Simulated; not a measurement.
# LuHfF7 at 4 levels of theory: results, times and hardware

The system is a crystal of composition LuHfF7. A run at the HSE06 level (18 atoms, 4×4×2 k mesh) finished in 64 s, on one NVIDIA H100 GPU and 4 threads of an AMD EPYC 7R13 (Zen 3). Every run below took under five minutes.

Cell: 18 atoms, space group P2_1, edges of 5.944, 5.692 and 8.113 Å, angles of 90°, 103.2° and 90°, 14.85 Å³ per atom. Single points with forces, stress and bands on a path, run with an electronic-structure code. Settings: no spin polarisation. Each run used one NVIDIA H100 GPU and 4 threads of an AMD EPYC 7R13 (Zen 3).
- PBE (plane waves to 420 eV with PAW; 4×4×4 mesh): 5.0 s; gap 6.83 eV, pressure 3.9 GPa, largest force 0.179 eV/Å
- r²SCAN (plane waves to 500 eV with PAW; 4×4×4 mesh; also fields on a grid): 4.8 s; gap 7.28 eV, pressure 0.0 GPa, largest force 0.004 eV/Å
- HSE06 (plane waves to 420 eV with PAW; 4×4×2 mesh): 64 s; gap 9.21 eV, pressure 1.3 GPa, largest force 0.099 eV/Å
- PBE0 (plane waves to 420 eV with PAW; 4×4×2 mesh): 64 s; gap 10.00 eV, pressure 1.3 GPa, largest force 0.089 eV/Å

No ratio to PBE is drawn for r²SCAN, HSE06 or PBE0, since the runs differ in settings.

Starting cell: 18 atoms, edges of 6.019, 5.780 and 8.248 Å, angles of 90°, 103.5° and 90°, 15.50 Å³ per atom. Relaxation of cell and atoms, run with an electronic-structure code. Further output: fields on a grid. Settings: plane waves to 500 eV with PAW; a 4×4×4 k mesh; no spin polarisation. r²SCAN took 52 s on one NVIDIA H100 GPU and 4 threads of an AMD EPYC 7R13 (Zen 3). Result: relaxed volume 14.85 Å³/atom, gap 7.28 eV.

Times are wall-clock times, each measured once on a host shared with other jobs, which makes it rough. Other jobs may have used the GPU too. The program was a development build of December 2026, and later builds may differ in speed. Gaps are read on the k mesh, which can miss the band edges. Results belong to these settings; their convergence is not shown here.
